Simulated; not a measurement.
# InBSiO at 2 levels of theory: results, times and hardware

InBSiO has 4 atoms, and is taken here as neutral and with spin multiplicity 1. A run at the r²SCAN-D4/def2-SVP level (72 basis functions) took 1.0 s, on 1 thread of an Intel Xeon 6975P-C (Granite Rapids). Every run below took under ten seconds.

Neighbour distances include: In–Si 2.98 Å, In–B 2.23 Å, Si–O 1.74 Å, B–Si 2.01 Å. Single points, computed with an electronic-structure code. Hardware for each run: 1 thread of an Intel Xeon 6975P-C (Granite Rapids).

| Method | Basis | Energy (hartree) | HOMO–LUMO gap (eV) | Wall time | Notes |
| --- | --- | --- | --- | --- | --- |
| r²SCAN-D4 | def2-SVP (72 functions) | −579.46400 | 0.83 | 1.0 s | no search from other starts; core potential |
| HF | STO-3G (46 functions) | −6066.54720 | – | 0.71 s |  |

No ratio is drawn from the two times, since the runs differ in settings.

The r²SCAN-D4/def2-SVP run was launched with `dft run input.yaml --threads 1 --pin off --max-ram 2610MiB --events-out events.jsonl --progress --plain --runs-dir runs`.

Each time is the wall time of a single run on a host shared with other jobs, which makes it rough. The program was a development build of December 2026, and later builds may differ in speed. Unless noted, its times include a search for a lower state from other starts. Results belong to these settings; their convergence is not shown here.
